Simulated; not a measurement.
# C6H18SiSn: results and run times by method

C6H18SiSn has 26 atoms, and is taken here as neutral and with spin multiplicity 3, which need not be its ground state. A run at the PBE0-D4/def2-TZVP level (381 basis functions) took 2.6 min, on 4 threads of an Arm Neoverse V2. Every run below took under five minutes.

Neighbour distances include: Sn–Si 2.60 Å, Sn–C 2.19 to 2.20 Å, C–C 1.53 Å, Si–H 1.51 Å. Single points, run with an electronic-structure code. Settings: def2-TZVP (381 functions); unrestricted; no search from other starts; core potential. Each one ran with 4 threads of an Arm Neoverse V2.

| Method | Energy (hartree) | Wall time | Notes |
| --- | --- | --- | --- |
| PBE-D4 | −742.67400 | 36 s | started from an earlier run |
| r²SCAN-D4 | −743.05808 | 84 s | started from an earlier run |
| PBE0-D4 | −742.75098 | 2.6 min |  |

No ratio to PBE-D4 is drawn for r²SCAN-D4 or PBE0-D4, because of different settings or a start from an earlier run.

The PBE0-D4 run was launched with `dft run in.yaml --threads 4 --pin off --events-out ev --progress --plain --max-ram 6963MiB`.

Times are wall-clock times, each measured once on a host shared with other jobs, which makes it rough. The program was a development build of December 2026, and later builds may differ in speed. The results hold for the settings shown, and need not be converged.
